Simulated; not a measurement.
# The cost of calculations on SiH3SO

SiH3SO has 6 atoms, and is taken here with a charge of −1 and with spin multiplicity 1. A run at the CCSD(T)/def2-TZVPPD level (190 basis functions) needed 49 s, on 2 threads of an Intel Xeon Platinum 8175M (Skylake). Every run below took under a minute.

Neighbour distances: Si–S 2.30 Å, S–O 1.52 Å, S–H 1.37 Å, Si–H 1.54 Å. Single points, run with an electronic-structure code. Settings: def2-TZVPPD (190 functions). Each one ran with 2 threads of an Intel Xeon Platinum 8175M (Skylake).

| Method | Energy (hartree) | Correlation energy (hartree) | HOMO–LUMO gap (eV) | Wall time | Notes |
| --- | --- | --- | --- | --- | --- |
| PBE-D4 | −764.37302 | – | – | 3.5 s |  |
| r²SCAN-D4 | −764.67037 | – | – | 6.0 s |  |
| B3LYP-D4 | −764.81220 | – | – | 5.5 s |  |
| PBE0-D4 | −764.42188 | – | 4.55 | 4.6 s |  |
| ωB97M-V | −764.68791 | – | – | 11 s |  |
| CCSD(T) | −763.70805 | −0.62713 | – | 49 s | 11 frozen orbitals |

On like hardware and at like settings, r²SCAN-D4 took about 1.7 times as long as PBE-D4, ωB97M-V about 3.0 times and CCSD(T) about 14 times.

The CCSD(T) run was launched with `dft run in.yaml --threads 2 --pin off --events-out ev --progress --plain --max-ram 4352MiB`.

Each time is the wall time of a single run on a shared host, where other jobs can slow it. The program was a development build of December 2026, and later builds may differ in speed. Unless noted, its times include a search for a lower state from other starts. The results hold for the settings shown, and need not be converged.
